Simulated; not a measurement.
AlSbH5Te at 2 levels of theory: results, times and hardware

AlSbH5Te (SMILES [AlH3-][SbH+]=[TeH]) has 8 atoms, and is taken here as neutral and with spin multiplicity 2. A run at the r²SCAN-D4/def2-SVP level (95 basis functions) needed 4.2 s, on 2 threads of an Arm Neoverse V1. Every run below took under ten seconds.

Neighbour distances include: Sb–Te 2.71 Å, Al–Sb 2.78 Å, Te–H 1.64 Å, Sb–H 1.73 Å. Single points, run with an electronic-structure code. Settings: unrestricted. Hardware for each run: 2 threads of an Arm Neoverse V1.

Method     Basis                    Energy (hartree)  Wall time  Notes
r²SCAN-D4  def2-SVP (95 functions)  −753.75263        4.2 s      no search from other starts; core potential
HF         STO-3G (68 functions)    −13040.37320      1.5 s

No ratio is drawn from the two times, since the runs differ in settings.

The r²SCAN-D4/def2-SVP run was launched with:
    dft run input.yaml --threads 2 --pin off --max-ram 4350MiB --events-out events.jsonl --progress --plain --runs-dir runs

Times are wall-clock times, each measured once on a shared host, where other jobs can slow it. The program was a development build of December 2026, and later builds may differ in speed. Unless noted, its times include a search for a lower state from other starts. Results belong to these settings; their convergence is not shown here.
